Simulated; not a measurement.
# Timings for ReO3: PBE, CCSD(T) and more

ReO3 has 4 atoms, and is taken here as neutral and with spin multiplicity 2. A run at the CCSD(T)/def2-QZVPP level (259 basis functions) took 26 s, on one NVIDIA H100 GPU and 1 thread of an AMD EPYC 7R13 (Zen 3).

Neighbour distances: Re–O 1.70 Å. Single points, run with an electronic-structure code. Settings: unrestricted; core potential.

| Method | Basis | Energy (hartree) | Correlation energy (hartree) | Wall time | Hardware | Notes |
| --- | --- | --- | --- | --- | --- | --- |
| PBE | def2-TZVP (133 functions) | −303.98972 | – | 3.0 s | 1 thread, AMD EPYC 7R13 (Zen 3) |  |
| r²SCAN | def2-TZVP (133 functions) | −304.09145 | – | 7.5 s | 1 thread, AMD EPYC 7R13 (Zen 3) |  |
| B3LYP | def2-TZVP (133 functions) | −304.15837 | – | 4.3 s | 1 thread, AMD EPYC 7R13 (Zen 3) |  |
| PBE0 | def2-TZVP (133 functions) | −303.88061 | – | 4.4 s | 1 thread, AMD EPYC 7R13 (Zen 3) |  |
| ωB97M-V | def2-TZVP (133 functions) | −303.96746 | – | 18 s | 1 thread, AMD EPYC 7R13 (Zen 3) |  |
| B2PLYP | def2-TZVP (133 functions) | −303.81178 | – | 12 s | 1 thread, AMD EPYC 7R13 (Zen 3) | 7 frozen orbitals |
| CCSD(T) | def2-TZVPP (149 functions) | −303.24853 | −1.03605 | 12 s | 1 × NVIDIA H100 + 1 thread, AMD EPYC 7R13 (Zen 3) | 7 frozen orbitals |
| CCSD(T) | def2-QZVPP (259 functions) | −303.32338 | −1.09894 | 26 s | 1 × NVIDIA H100 + 1 thread, AMD EPYC 7R13 (Zen 3) | 7 frozen orbitals |

No ratio to PBE/def2-TZVP is drawn for the higher levels, because of different hardware or settings or searches for a lower state. ⟨S²⟩ of the unrestricted determinant reaches 1.08, against 0.75 for a pure spin state. The T1 diagnostic reaches 0.051, so coupled cluster is less dependable here than usual.

Neighbour distances at the start: Re–O 1.67 Å. Geometry optimisation, computed with an electronic-structure code. Settings: def2-SVP (74 functions); unrestricted; core potential. PBE0 took 14 s on one NVIDIA H100 GPU and 1 thread of an AMD EPYC 7R13 (Zen 3). Result: energy −303.57931 hartree, dipole 2.27 D.

The CCSD(T)/def2-QZVPP run was launched with `dft run in.yaml --threads 1 --pin off --events-out ev --progress --plain --max-ram 24576MiB --backend cuda --devices 0, --max-vram 18GiB`.

Each time is the wall time of a single run on a host shared with other jobs, which makes it rough. Other jobs may have used the GPU too. The program was a development build of December 2026, and later builds may differ in speed. Unless noted, its times include a search for a lower state from other starts. Results belong to these settings; their convergence is not shown here.
